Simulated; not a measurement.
# BeY32N32: results and run times by method

The system is a supercell of composition BeY32N32 with a charge of +1 per cell. A run at the HSE06 level (65 atoms, 1×1×1 shifted k mesh) needed 27 s, on one NVIDIA GB200 GPU and 8 threads of an Arm Neoverse V2.

Cell: 65 atoms, edges of 9.713 Å, angles of 90°, 14.10 Å³ per atom. Single point with forces, populations and analysis of states, computed with an electronic-structure code. Settings: plane waves to 420 eV with PAW; a 1×1×1 shifted k mesh; spin-polarised; symmetry off. HSE06 took 27 s on one NVIDIA GB200 GPU and 8 threads of an Arm Neoverse V2. Result: gap 0.35 eV, largest force 0.080 eV/Å, net moment 1.00 μB.

At one k point in this cell, the results of HSE06 may be off.

Starting cell: 65 atoms, edges of 9.713 Å, angles of 90°, 14.10 Å³ per atom. Its atoms' positions may differ from those above. Relaxation of the atoms, run with an electronic-structure code. Further output: populations. Settings: plane waves to 420 eV with PAW; a 1×1×1 shifted k mesh; spin-polarised; symmetry off. PBEsol took 7.8 s on one NVIDIA GB200 GPU and 8 threads of an Arm Neoverse V2. Result: gap 0.07 eV, net moment 0.94 μB.

The HSE06 run was launched with `dft run in.yaml --threads 8 --pin off --max-ram 118750MiB --runs-dir r --events-out ev --progress --plain --backend cuda --devices 0, --max-vram 170GiB`.

Each time is the wall time of a single run on a shared host, where other jobs can slow it. Other jobs may have used the GPU too. The times of the program are those of a development build of December 2026. With spin, its times can include a search for a lower state. Gaps lie between the cell's highest filled and lowest empty level on the k mesh. Some runs may not have reached the lowest state. Results belong to these settings; their convergence is not shown here.
